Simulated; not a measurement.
C5H8BrCuN2: results and run times by method

C5H8BrCuN2 has 17 atoms, and is taken here with a charge of −1 and with spin multiplicity 2. A run at the PBE0-D4/def2-SVP level (201 basis functions) took 24 s, on 4 threads of an Arm Neoverse V2. Every run below took under a minute.

Neighbour distances include: Cu–Br 2.23 Å, Cu–C 1.86 Å, C–N 1.37 to 1.45 Å, C–C 1.37 Å. Single points, run with an electronic-structure code. Settings: def2-SVP (201 functions); unrestricted; no search from other starts. Each one ran with 4 threads of an Arm Neoverse V2.

Method   Energy (hartree)  Wall time  Notes
PBE-D4   −4517.79336       20 s       started from an earlier run
LC-ωPBE  −4518.03282       20 s       started from an earlier run
PBE0-D4  −4517.91140       24 s

No ratio to PBE-D4 is drawn for LC-ωPBE or PBE0-D4, because of different settings or a start from an earlier run. The highest filled level lies above zero in at least one run, where the extra charge is then held only by the finite basis.

The PBE0-D4 run was launched with:
    dft run in.yaml --threads 4 --pin off --events-out ev --progress --plain --max-ram 4787MiB

Each time is the wall time of a single run on a host shared with other jobs, which makes it rough. The times of the program are those of a development build of December 2026. The results hold for the settings shown, and need not be converged.
